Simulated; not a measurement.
# Mo31BiHS64: results and run times by method

The system is a supercell of composition Mo31BiHS64. A run at the HSE06 level (97 atoms, 1×1×1 shifted k mesh) needed 47 s, on one NVIDIA H100 GPU and 4 threads of an AMD EPYC 7R13 (Zen 3), building on an earlier run. Every run below took under a minute.

Cell: 97 atoms, edges of 12.489, 12.489 and 12.083 Å, angles of 90°, 90° and 120°, 16.83 Å³ per atom. Single points with forces, run with an electronic-structure code. Settings: no spin polarisation. Each run used one NVIDIA H100 GPU and 4 threads of an AMD EPYC 7R13 (Zen 3).
- PBE (plane waves to 420 eV with PAW (an earlier set); 2×2×2 shifted mesh; started from an earlier run; also populations and analysis of states): 19 s; gap 0.28 eV, largest force 0.100 eV/Å
- r²SCAN (plane waves to 500 eV with PAW (an earlier set); 1×1×1 shifted mesh): 6.7 s; gap 0.36 eV, largest force 0.376 eV/Å
- HSE06 (plane waves to 420 eV with PAW (an earlier set); 1×1×1 shifted mesh; started from an earlier run; also populations and analysis of states): 47 s; gap 0.69 eV, largest force 0.606 eV/Å

No ratio to PBE is drawn for r²SCAN or HSE06, since the runs differ in settings.

Each time is the wall time of a single run on a host shared with other jobs, which makes it rough. Other jobs may have used the GPU too. The times of the program are those of a development build of December 2026. Gaps lie between the cell's highest filled and lowest empty level on the k mesh. Results belong to these settings; their convergence is not shown here.
